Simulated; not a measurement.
# The cost of calculations on CH6AlNOSi

CH6AlNOSi (SMILES [SiH3]O[CH]1[NH][AlH]1) has 11 atoms, and is taken here as neutral and with spin multiplicity 1. A geometry optimisation at the PBE0-D4/def2-TZVP level (203 basis functions) took 29 s, on 4 threads of an Intel Xeon Platinum 8581C (Emerald Rapids). Every run below took under a minute.

Neighbour distances at the start include: Si–O 1.66 Å, Al–N 1.78 Å, Al–C 1.98 Å, C–O 1.48 Å. Geometry optimisation, computed with an electronic-structure code. Settings: def2-TZVP (203 functions). PBE0-D4 took 29 s on 4 threads of an Intel Xeon Platinum 8581C (Emerald Rapids). Result: energy −703.26199 hartree, dipole 1.31 D.

Neighbour distances at the start include: Si–O 1.74 Å, Al–N 1.97 Å, Al–C 1.93 Å, C–O 1.40 Å. Geometry optimisation, run with an electronic-structure code. Settings: def2-SVP (108 functions). PBE-D4 took 56 s on 4 threads of an Intel Xeon Platinum 8581C (Emerald Rapids). Result: energy −702.81487 hartree, dipole 1.06 D.

The PBE0-D4/def2-TZVP run was launched with `dft run in.yaml --threads 4 --pin off --events-out ev --progress --plain --max-ram 10444MiB`.

Times are wall-clock times, each measured once on a host shared with other jobs, which makes it rough. The times of the program are those of a development build of December 2026. Unless noted, its times include a search for a lower state from other starts. Results belong to these settings; their convergence is not shown here.
